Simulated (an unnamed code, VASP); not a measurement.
# How long does r²SCAN take for KScBr4?

The system is a crystal of composition KScBr4. A relaxation of cell and atoms at the r²SCAN+rVV10 level (6 atoms, 4×6×4 k mesh) needed 2.2 h in VASP, with 1 MPI rank on an Intel Xeon (Emerald Rapids).

Starting cell: 6 atoms, space group P2/m, edges of 6.572, 4.011 and 7.483 Å, angles of 90°, 91.5° and 90°, 32.86 Å³ per atom. Relaxation of cell and atoms, computed with VASP 6.6.1. Settings: plane waves to 550 eV with PAW (Br, K_sv, Sc_sv); a 4×6×4 k mesh; no spin polarisation. r²SCAN+rVV10 took 2.2 h with 1 MPI rank on an Intel Xeon (Emerald Rapids). Result: relaxed volume 32.62 Å³/atom, gap 2.82 eV.

The time of r²SCAN+rVV10 includes a first relaxation with PBE, which took 50 min.

Starting cell: 6 atoms, edges of 7.045, 4.165 and 7.045 Å, angles of 90°, 103.9° and 90°, 33.44 Å³ per atom. Relaxation of cell and atoms, run with the unnamed code. Further output: fields on a grid. Settings: plane waves to 420 eV with PAW; a 4×6×4 k mesh; no spin polarisation; PBEsol. Result: relaxed volume 32.86 Å³/atom, gap 2.45 eV.

Each step of the r²SCAN+rVV10 run was launched with `mpirun -np 1 vasp_std > vasp.out`.

Each time is the wall time of a single run on a shared host, where other jobs can slow it. The unnamed code was a development build of December 2026. Gaps are read on the k mesh, which can miss the band edges. The results hold for the settings shown, and need not be converged.
